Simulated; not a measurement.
# HfNH5O2F2 at 2 levels of theory: results, times and hardware

HfNH5O2F2 has 11 atoms, and is taken here as neutral and with spin multiplicity 1. A geometry optimisation at the PBE0/def2-SVP level (127 basis functions) took 4.2 min, on 4 threads of an AMD EPYC 7571.

Neighbour distances at the start include: Hf–F 1.91 to 1.92 Å, Hf–O 1.92 Å, Hf–N 2.16 Å, O–H 0.96 to 0.99 Å. No bond of normal length joins HfNH3OF2 and H2O, which come within 2.26 Å. Geometry optimisation, run with an electronic-structure code. Settings: def2-SVP (127 functions); core potential. PBE0 took 4.2 min on 4 threads of an AMD EPYC 7571. Result: energy −455.46749 hartree, dipole 5.13 D.

Neighbour distances at the start include: Hf–F 1.92 Å, Hf–O 1.92 Å, Hf–N 2.16 Å, O–H 0.94 to 0.97 Å. No bond of normal length joins HfNH3OF2 and H2O, which come within 2.26 Å. Geometry optimisation, run with an electronic-structure code. Settings: def2-SVP (127 functions); core potential. HF took 2.0 min on 2 threads of an Arm Neoverse N1. Result: energy −453.42208 hartree, dipole 5.20 D.

The PBE0 run was launched with `dft run input.yaml --threads 4 --pin off --max-ram 5120MiB --backend cpu --events-out ev --progress --plain --runs-dir out`.

Each time is the wall time of a single run on a shared host, where other jobs can slow it. The program was a development build of December 2026, and later builds may differ in speed. Unless noted, its times include a search for a lower state from other starts. The results hold for the settings shown, and need not be converged.
